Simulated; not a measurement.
C3H8AlGa: results and run times by method

C3H8AlGa has 13 atoms, and is taken here as neutral and with spin multiplicity 3, which need not be its ground state. A run at the PBE0/def2-SVPD level (186 basis functions) took 21 s, on 2 threads of an Arm Neoverse V1. Every run below took under a minute.

Neighbour distances include: Ga–Al 2.60 Å, Al–C 1.95 to 2.00 Å, C–C 1.35 Å, Al–H 1.71 Å. Single point, computed with an electronic-structure code. Settings: def2-SVPD (186 functions); unrestricted. PBE0 took 21 s on 2 threads of an Arm Neoverse V1. Result: energy −2285.35260 hartree.

Another geometry was used too. Neighbour distances include: Ga–Al 2.69 Å, Al–C 1.99 to 2.10 Å, C–C 1.34 Å, Al–H 1.66 to 1.67 Å. Single point, run with an electronic-structure code. Settings: def2-SVP (132 functions); unrestricted; no search from other starts. r²SCAN-D4 took 12 s on 2 threads of an Arm Neoverse V1. Result: energy −2285.73656 hartree.

The PBE0/def2-SVPD run was launched with:
    dft run input.yaml --threads 2 --pin off --max-ram 4350MiB --events-out events.jsonl --progress --plain --runs-dir runs

Times are wall-clock times, each measured once on a shared host, where other jobs can slow it. The program was a development build of December 2026, and later builds may differ in speed. Unless noted, its times include a search for a lower state from other starts. Results belong to these settings; their convergence is not shown here.
